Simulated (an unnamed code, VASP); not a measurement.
# HgPbO3: PBEsol and r²SCAN

The system is a crystal of composition HgPbO3. A relaxation of cell and atoms at the r²SCAN+rVV10 level (10 atoms, 6×6×6 k mesh) needed 2.3 min in the unnamed code, on 4 threads of an Intel Xeon Platinum 8488C (Sapphire Rapids).

Starting cell: 10 atoms, space group R3c, edges of 5.890 Å, angles of 58.9°, 14.07 Å³ per atom. Relaxation of cell and atoms, computed with the unnamed code. Further output: fields on a grid. Settings: plane waves to 500 eV with PAW; a 6×6×6 k mesh; no spin polarisation. r²SCAN+rVV10 took 2.3 min on 4 threads of an Intel Xeon Platinum 8488C (Sapphire Rapids). Result: relaxed volume 13.90 Å³/atom, no gap.

The cell is the same as at the start above. Single point with forces, stress and fields on a grid, computed with VASP 6.6.1. Settings: plane waves to 600 eV with PAW (Hg, O, Pb_d); a 4×4×4 k mesh; no spin polarisation; PBEsol. Result: no gap, pressure 0.6 GPa, largest force 0.074 eV/Å.

The r²SCAN+rVV10 run was launched with `dft run input.yaml --threads 4 --pin off --max-ram 4608MiB --backend cpu --events-out ev --progress --plain --runs-dir out`.

Each time is the wall time of a single run on a shared host, where other jobs can slow it. The times of the unnamed code are those of a development build of December 2026. The results hold for the settings shown, and need not be converged.
